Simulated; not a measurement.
# How long does r²SCAN take for Si2NH4F3?

Si2NH4F3 (SMILES N[SiH](F)[SiH](F)F) has 10 atoms, and is taken here as neutral and with spin multiplicity 1. A run at the r²SCAN-D4/def2-SVP level (112 basis functions) finished in 1.1 s, on 2 threads of an Intel Xeon 6975P-C (Granite Rapids). Every run below took under ten seconds.

Neighbour distances include: Si–Si 2.28 Å, Si–F 1.61 Å, Si–N 1.71 Å, Si–H 1.45 to 1.47 Å. Single points, run with an electronic-structure code. Hardware for each run: 2 threads of an Intel Xeon 6975P-C (Granite Rapids).
- r²SCAN-D4 (def2-SVP, 112 functions; no search from other starts): 1.1 s; energy −935.19389 hartree, HOMO–LUMO gap 5.08 eV
- HF (STO-3G, 42 functions): 0.14 s; energy −921.46114 hartree

No ratio is drawn from the two times, since the runs differ in settings.

The r²SCAN-D4/def2-SVP run was launched with `dft run input.yaml --threads 2 --pin off --max-ram 4350MiB --events-out events.jsonl --progress --plain --runs-dir runs`.

Each time is the wall time of a single run on a host shared with other jobs, which makes it rough. The times of the program are those of a development build of December 2026. Unless noted, its times include a search for a lower state from other starts. The results hold for the settings shown, and need not be converged.
